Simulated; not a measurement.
# What r²SCAN and CCSD(T) cost for C3H6FNSi

C3H6FNSi (SMILES C[SiH](F)CC#N) has 12 atoms, and is taken here as neutral and with spin multiplicity 1. A run at the CCSD(T)/def2-SVP level (118 basis functions) finished in 38 s, on 2 threads of an AMD EPYC (Zen 3). Every run below took under a minute.

Neighbour distances include: Si–F 1.63 Å, Si–C 1.85 to 1.90 Å, C–N 1.16 Å, C–C 1.45 Å. Single points, run with an electronic-structure code. Each run used 2 threads of an AMD EPYC (Zen 3).

| Method | Basis | Energy (hartree) | Correlation energy (hartree) | Wall time | Notes |
| --- | --- | --- | --- | --- | --- |
| MP2 | def2-TZVPP (281 functions) | −561.17874 | −1.05352 | 21 s | 10 frozen orbitals |
| CCSD(T) | def2-SVP (118 functions) | −560.60666 | −0.91428 | 38 s | 10 frozen orbitals |

No ratio is drawn from the two times, since the runs differ in settings.

Another geometry was used too. Neighbour distances include: Si–F 1.62 Å, Si–C 1.89 to 1.92 Å, C–N 1.14 Å, C–C 1.43 Å. Single point, computed with an electronic-structure code. Settings: def2-SVP (118 functions); no search from other starts. r²SCAN-D4 took 4.8 s on 2 threads of an AMD EPYC (Zen 3). Result: energy −561.60674 hartree, HOMO–LUMO gap 7.70 eV.

The CCSD(T)/def2-SVP run was launched with `dft run input.yaml --threads 2 --pin off --max-ram 5220MiB --events-out events.jsonl --progress --plain --runs-dir runs`.

Times are wall-clock times, each measured once on a host shared with other jobs, which makes it rough. The program was a development build of December 2026, and later builds may differ in speed. Unless noted, its times include a search for a lower state from other starts. The results hold for the settings shown, and need not be converged.
